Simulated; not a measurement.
# Timings for Mo3S6: PBE, MP2 and more

Mo3S6 has 9 atoms, and is taken here as neutral and with spin multiplicity 1. A run at the MP2/def2-TZVP level (342 basis functions) finished in 76 s, on 4 threads of an Arm Neoverse V2, building on an earlier run. Every run below took under five minutes.

Neighbour distances: Mo–Mo 2.67 Å, Mo–S 2.11 to 2.33 Å. Single points, run with an electronic-structure code. Settings: no search from other starts. Hardware for each run: 4 threads of an Arm Neoverse V2.
- PBE-D4 (def2-TZVP, 342 functions; core potential; started from an earlier run): 8.5 s; energy −2593.43574 hartree, HOMO–LUMO gap 0.71 eV
- r²SCAN-D4 (def2-TZVP, 342 functions; core potential; started from an earlier run): 22 s; energy −2594.26587 hartree, HOMO–LUMO gap 0.91 eV
- HF (STO-3G, 135 functions): 6.5 s; energy −14167.29193 hartree, HOMO–LUMO gap 8.80 eV
- PBE0-D4 (def2-TZVP, 342 functions; core potential; started from an earlier run): 21 s; energy −2593.41664 hartree, HOMO–LUMO gap 2.42 eV
- PBE-QIDH (def2-TZVP, 342 functions; 30 frozen orbitals; core potential; started from an earlier run): 35 s; energy −2592.65380 hartree
- MP2 (def2-TZVP, 342 functions; 30 frozen orbitals; core potential; started from an earlier run): 76 s; energy −2590.71779 hartree, correlation energy −2.71480 hartree

No ratio to PBE-D4/def2-TZVP is drawn for the higher levels, because of a start from an earlier run.

The MP2/def2-TZVP run was launched with `dft run in.yaml --threads 4 --pin off --events-out ev --progress --plain --max-ram 6963MiB`.

Each time is the wall time of a single run on a shared host, where other jobs can slow it. The program was a development build of December 2026, and later builds may differ in speed. The results hold for the settings shown, and need not be converged.
